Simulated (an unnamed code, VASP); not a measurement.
# B15As16 at 3 levels of theory: results, times and hardware

The system is a supercell of composition B15As16 with a charge of −2 per cell. A run at the PBE0 level (31 atoms, 1×1×1 k mesh) took 2.2 min in VASP, on one NVIDIA H100 GPU and 1 MPI rank on an AMD EPYC 7R13 (Zen 3).

Cell: 31 atoms, edges of 8.330 Å, angles of 109.5°, 14.35 Å³ per atom. Single points with forces, stress and populations, computed with VASP 6.6.1. Settings: plane waves to 420 eV with PAW (As, B); a 1×1×1 k mesh; spin-polarised; total moment held.
- PBE (also fields on a grid): 5.2 min with 1 MPI rank on an Intel Xeon Platinum 8481C (Sapphire Rapids); largest force 0.045 eV/Å, net moment 1.00 μB
- PBE0 (PRECFOCK = Fast): 2.2 min on one NVIDIA H100 GPU and 1 MPI rank on an AMD EPYC 7R13 (Zen 3); largest force 0.229 eV/Å, net moment 1.00 μB

No cost ratio is given, since the runs differ in hardware and settings. The time of PBE0 includes a first step with PBE, which took 60 s. A busy host probably lengthened the run of PBE0.

Cell: 31 atoms, edges of 8.330 Å, angles of 109.5°, 14.35 Å³ per atom. Its atoms' positions may differ from those above. Single points with forces, run with the unnamed code. Settings: spin-polarised; total moment held. Each one ran with one NVIDIA H100 GPU and 2 threads of an AMD EPYC 7R13 (Zen 3).
- PBE (plane waves to 420 eV with PAW (an earlier set); 2×2×2 shifted mesh): no gap, largest force 0.295 eV/Å, net moment 1.00 μB
- r²SCAN (plane waves to 500 eV with PAW (an earlier set); 1×1×1 shifted mesh): gap 0.22 eV, largest force 0.191 eV/Å, net moment 1.00 μB

Each step of the PBE0 run was launched with `mpirun -np 1 vasp_gam > vasp.out`.

Each time is the wall time of a single run on a shared host, where other jobs can slow it. Other jobs may have used the GPU too. Gaps lie between the cell's highest filled and lowest empty level on the k mesh. The 1×1×1 and 2×2×2 meshes are coarse, and a denser one would cost more. The results hold for the settings shown, and need not be converged.
